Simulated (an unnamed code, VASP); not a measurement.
# Ga6SbAs5 at 3 levels of theory: results, times and hardware

The system is an interface cell of composition Ga6SbAs5.

Cell: 12 atoms, edges of 4.002, 5.660 and 12.271 Å, angles of 90°. Single points with forces, populations and analysis of states, run with the unnamed code. Settings: a 4×3×1 k mesh; no spin polarisation. Each one ran with one NVIDIA GB200 GPU and 8 threads of an Arm Neoverse V2.
- r²SCAN (plane waves to 500 eV with PAW): gap 0.54 eV, largest force 0.049 eV/Å
- HSE06 (plane waves to 420 eV with PAW): gap 0.95 eV, largest force 0.056 eV/Å

The cell is the same as above. Single points with forces and stress, computed with VASP 6.6.1. Settings: no spin polarisation.
- PBEsol (plane waves to 400 eV with PAW (As, Ga_d, Sb); 6×4×2 mesh; also fields on a grid): 4.5 min with 1 MPI rank on an Intel Xeon; gap 0.06 eV, largest force 0.037 eV/Å
- r²SCAN (plane waves to 440 eV with PAW (As, Ga_d, Sb); 4×3×1 mesh): 7.6 min with 1 MPI rank on an Intel Xeon Platinum 8481C (Sapphire Rapids); gap 0.52 eV, largest force 0.038 eV/Å
- HSE06 (plane waves to 400 eV with PAW (As, Ga_d, Sb); 4×3×1 mesh; PRECFOCK = Fast): 18 min with 4 MPI ranks on an Intel Xeon Platinum 8375C (Ice Lake); gap 0.96 eV, largest force 0.111 eV/Å

No ratio to PBEsol is drawn for r²SCAN or HSE06, since the runs differ in hardware and settings. The times of r²SCAN and HSE06 include a first step with PBE, which took 2.5 min and 37 s.

The HSE06 (unnamed code) run was launched with `dft run in.yaml --threads 8 --pin off --max-ram 118750MiB --runs-dir r --events-out ev --progress --plain --backend cuda --devices 0, --max-vram 170GiB`.

Times are wall-clock times, each measured once on a host shared with other jobs, which makes it rough. Gaps lie between the cell's highest filled and lowest empty level on the k mesh. The results hold for the settings shown, and need not be converged.
